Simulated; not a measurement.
# What PBE and r²SCAN cost for YbOs2Si2

The system is a crystal of composition YbOs2Si2. A relaxation of cell and atoms at the r²SCAN level (5 atoms, 12×12×12 k mesh) needed 58 s, on 8 threads of an Arm Neoverse V2. Every run below took under a minute.

Starting cell: 5 atoms, space group I4/mmm, edges of 5.915 Å, angles of 140.7°, 140.7° and 56.7°, 16.45 Å³ per atom. Relaxations of cell and atoms, computed with an electronic-structure code. Settings: no spin polarisation. Hardware for each run: 8 threads of an Arm Neoverse V2.

| Method | Basis | k mesh | Relaxed volume (Å³/atom) | Gap (eV) | Wall time |
| --- | --- | --- | --- | --- | --- |
| PBE | PAW, 420 eV | 8×8×8 | 16.86 | none | 9.4 s |
| r²SCAN | PAW, 500 eV | 12×12×12 | 16.62 | none | 58 s |

No cost ratio is given, since the runs differ in settings.

The r²SCAN run was launched with `dft run input.yaml --threads 8 --pin off --max-ram 14336MiB --backend cpu --events-out ev --progress --plain --runs-dir out`.

Times are wall-clock times, each measured once on a shared host, where other jobs can slow it. The times of the program are those of a development build of December 2026. Results belong to these settings; their convergence is not shown here.
